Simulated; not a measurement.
# The cost of calculations on In2Bi

The system is a crystal of composition In2Bi. A relaxation of cell and atoms at the r²SCAN level (6 atoms, 9×9×6 k mesh) needed 2.4 min, on 2 threads of an Intel Xeon at 2.7 GHz. Every run below took under five minutes.

Starting cell: 6 atoms, space group P6_3/mmc, edges of 5.536, 5.536 and 6.743 Å, angles of 90°, 90° and 120°, 29.83 Å³ per atom. Relaxations of cell and atoms, computed with an electronic-structure code. Settings: a 9×9×6 k mesh; no spin polarisation. Hardware for each run: 2 threads of an Intel Xeon at 2.7 GHz.
- PBE-D3(BJ) (plane waves to 420 eV with PAW): 62 s; relaxed volume 28.25 Å³/atom, no gap
- PBEsol (plane waves to 420 eV with PAW): 61 s; relaxed volume 27.85 Å³/atom, no gap
- r²SCAN (plane waves to 500 eV with PAW): 2.4 min; relaxed volume 28.96 Å³/atom, no gap

No ratio to PBE-D3(BJ) is drawn for r²SCAN, since the runs differ in settings.

The r²SCAN run was launched with `dft run input.yaml --threads 2 --pin off --max-ram 5120MiB --backend cpu --events-out ev --progress --plain --runs-dir out`.

Each time is the wall time of a single run on a host shared with other jobs, which makes it rough. The times of the program are those of a development build of December 2026. The results hold for the settings shown, and need not be converged.
